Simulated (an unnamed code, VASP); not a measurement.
# Timings for Ge2Bi2S: PBE and r²SCAN

The system is a crystal of composition Ge2Bi2S. A run at the r²SCAN level (5 atoms, 10×10×10 k mesh) took 29 min in VASP, with 1 MPI rank on an AMD EPYC (Zen 5).

Starting cell: 5 atoms, space group R-3m, edges of 9.600 Å, angles of 21.7°, 21.20 Å³ per atom. Relaxation of cell and atoms, computed with the unnamed code. Settings: plane waves to 420 eV with PAW; a 4×4×4 k mesh; no spin polarisation; PBE. Result: relaxed volume 24.90 Å³/atom, no gap.

Another cell: 5 atoms, space group R-3m, edges of 3.988, 3.988 and 9.525 Å, angles of 77.9°, 90° and 120°, 25.46 Å³ per atom. Single point with forces and stress, computed with VASP 6.6.1. Settings: plane waves to 550 eV with PAW (Bi_d, Ge_d, S); a 10×10×10 k mesh; no spin polarisation. r²SCAN took 29 min with 1 MPI rank on an AMD EPYC (Zen 5). Result: no gap, pressure 3.7 GPa, largest force 1.521 eV/Å.

The forces show that the atoms are well away from equilibrium. The time of r²SCAN includes a first step with PBE, which took 6.0 min.

Each step of the r²SCAN run was launched with `mpirun -np 1 vasp_std > vasp.out`.

Each time is the wall time of a single run on a host shared with other jobs, which makes it rough. The 4×4×4 mesh is coarse, and a denser one would cost more. The results hold for the settings shown, and need not be converged.
